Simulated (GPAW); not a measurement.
# Timings for Ga2Al2As4: PBE and r²SCAN

The system is a slab of composition Ga2Al2As4. A run at the r²SCAN level (8 atoms, 8×8×1 k mesh) took 3.3 min in GPAW, on 1 thread of an Arm Neoverse V2.

Cell: 8 atoms, edges of 4.011, 4.011 and 25.635 Å, angles of 90°, 90° and 120°. Single points with forces, computed with GPAW 26.7.0. Settings: plane waves to 450 eV with PAW; an 8×8×1 k mesh; no spin polarisation. Each run used 1 thread of an Arm Neoverse V2.
- PBE: 71 s; no gap, largest force 0.783 eV/Å
- r²SCAN: 3.3 min; no gap, largest force 0.765 eV/Å

At the same numerical settings on the same kind of machine, r²SCAN took about 2.8 times as long as PBE. The forces show that the atoms are well away from equilibrium.

The r²SCAN run was launched with `OMP_NUM_THREADS=1 python run.py`.

Times are wall-clock times, each measured once on a shared host, where other jobs can slow it. Results belong to these settings; their convergence is not shown here.
